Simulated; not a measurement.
Sn2Br4: results and run times by method

Sn2Br4 has 6 atoms, and is taken here with a charge of −1 and with spin multiplicity 2. A run at the PBE0-D4/def2-TZVPD level (340 basis functions) needed 46 s, on 4 threads of an Arm Neoverse V1, building on an earlier run. Every run below took under a minute.

Neighbour distances: Sn–Sn 3.41 Å, Sn–Br 2.64 to 2.83 Å. Single points, computed with an electronic-structure code. Settings: def2-TZVPD (340 functions); unrestricted; no search from other starts; core potential; started from an earlier run. Hardware for each run: 4 threads of an Arm Neoverse V1.

Method     Energy (hartree)  Wall time  Notes
PBE-D4     −10724.05616      22 s       also forces
r²SCAN-D4  −10725.69537      46 s
PBE0-D4    −10724.42010      46 s

No ratio to PBE-D4 is drawn for r²SCAN-D4 or PBE0-D4, since the runs differ in settings.

The PBE0-D4 run was launched with:
    dft run in.yaml --threads 4 --pin off --events-out ev --progress --plain --max-ram 6963MiB

Times are wall-clock times, each measured once on a host shared with other jobs, which makes it rough. The times of the program are those of a development build of December 2026. Results belong to these settings; their convergence is not shown here.
